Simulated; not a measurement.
# The cost of calculations on C2H8SSi

C2H8SSi (SMILES C[SiH2]CS) has 12 atoms, and is taken here as neutral and with spin multiplicity 1. A run at the CCSD(T)/def2-TZVPP level (258 basis functions) took 1.7 min, on 4 threads of an Arm Neoverse V2. Every run below took under five minutes.

Neighbour distances include: C–S 1.81 Å, Si–C 1.87 to 1.88 Å, S–H 1.34 Å, Si–H 1.49 Å. Single points, computed with an electronic-structure code. Hardware for each run: 4 threads of an Arm Neoverse V2.

| Method | Basis | Energy (hartree) | Correlation energy (hartree) | HOMO–LUMO gap (eV) | Dipole (D) | Wall time | Notes |
| --- | --- | --- | --- | --- | --- | --- | --- |
| LDA | def2-TZVPP (258 functions) | −765.45070 | – | 4.80 | – | 1.1 s |  |
| revPBE-D4 | def2-TZVPP (258 functions) | −768.64084 | – | 4.93 | – | 1.8 s |  |
| B97M-V | def2-TZVPP (258 functions) | −768.60062 | – | 5.44 | – | 8.0 s |  |
| r²SCAN-D4 | def2-TZVPP (258 functions) | −768.66872 | – | 5.47 | 1.02 | 4.6 s | also forces |
| BHLYP-D4 | def2-TZVPP (258 functions) | −768.72935 | – | 8.98 | – | 2.7 s |  |
| HSE06-D4 | def2-TZVPP (258 functions) | −768.39754 | – | 6.24 | – | 3.0 s |  |
| PBE0-D4 | def2-TZVPP (258 functions) | −768.41768 | – | 7.02 | – | 2.7 s |  |
| B2PLYP | def2-TZVPP (258 functions) | −768.44233 | – | – | – | 4.7 s | 12 frozen orbitals |
| MP2 | def2-QZVPP (494 functions) | −767.65640 | −0.71141 | – | – | 21 s | 12 frozen orbitals |
| RPA@PBE | def2-TZVPP (258 functions) | −768.04350 | −1.17148 | – | – | 4.6 s | 12 frozen orbitals |
| CCSD(T) | def2-TZVPP (258 functions) | −767.67430 | −0.75364 | – | – | 1.7 min | 12 frozen orbitals |

At the same numerical settings on the same kind of machine, B2PLYP/def2-TZVPP took about 4.1 times as long as LDA/def2-TZVPP, RPA@PBE/def2-TZVPP about 4.0 times and CCSD(T)/def2-TZVPP about 89 times. No ratio to LDA/def2-TZVPP is drawn for r²SCAN-D4/def2-TZVPP or MP2/def2-QZVPP, since the runs differ in settings.

The CCSD(T)/def2-TZVPP run was launched with `dft run in.yaml --threads 4 --pin off --events-out ev --progress --plain --max-ram 10444MiB`.

Each time is the wall time of a single run on a host shared with other jobs, which makes it rough. The times of the program are those of a development build of December 2026. Unless noted, its times include a search for a lower state from other starts. Results belong to these settings; their convergence is not shown here.
